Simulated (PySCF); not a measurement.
# Timings for NbNH3O2Cl: BP86, MP2 and more

NbNH3O2Cl (SMILES [NH2][Nb](=[O])([OH])[Cl]) has 8 atoms, and is taken here as neutral and with spin multiplicity 1. A run at the MP2/3-21G level (82 basis functions) took 32 s in PySCF, on 1 thread of an Intel Xeon at 2.5 GHz (Skylake/Cascade Lake). Every run below took under ten minutes.

Neighbour distances include: Nb–Cl 2.32 Å, Nb–O 1.69 to 1.90 Å, Nb–N 1.95 Å, O–H 0.96 Å. Single points with forces, computed with PySCF 2.14.0. Each one ran with 1 thread of an Intel Xeon at 2.5 GHz (Skylake/Cascade Lake).

| Method | Basis | Energy (hartree) | Correlation energy (hartree) | HOMO–LUMO gap (eV) | Dipole (D) | Wall time | Notes |
| --- | --- | --- | --- | --- | --- | --- | --- |
| BP86 | def2-TZVP (188 functions) | −724.67094 | – | 4.57 | 4.50 | 5.0 min | core potential |
| r²SCAN | def2-SVP (106 functions) | −724.01357 | – | 5.06 | 4.77 | 2.7 min | core potential |
| HF | def2-SVP (106 functions) | −721.66918 | – | 13.54 | 5.10 | 35 s | core potential |
| PBE0 | def2-SVP (106 functions) | −723.71531 | – | 6.85 | 4.78 | 1.7 min | core potential |
| MP2 | 3-21G (82 functions) | −4398.60493 | −0.68862 | – | – | 32 s | 22 frozen orbitals |

No ratio to BP86/def2-TZVP is drawn for r²SCAN/def2-SVP, PBE0/def2-SVP or MP2/3-21G, since the runs differ in settings.

The MP2/3-21G run was launched with `OMP_NUM_THREADS=1 python run.py`.

Times are wall-clock times, each measured once on a host shared with other jobs, which makes it rough. The results hold for the settings shown, and need not be converged.
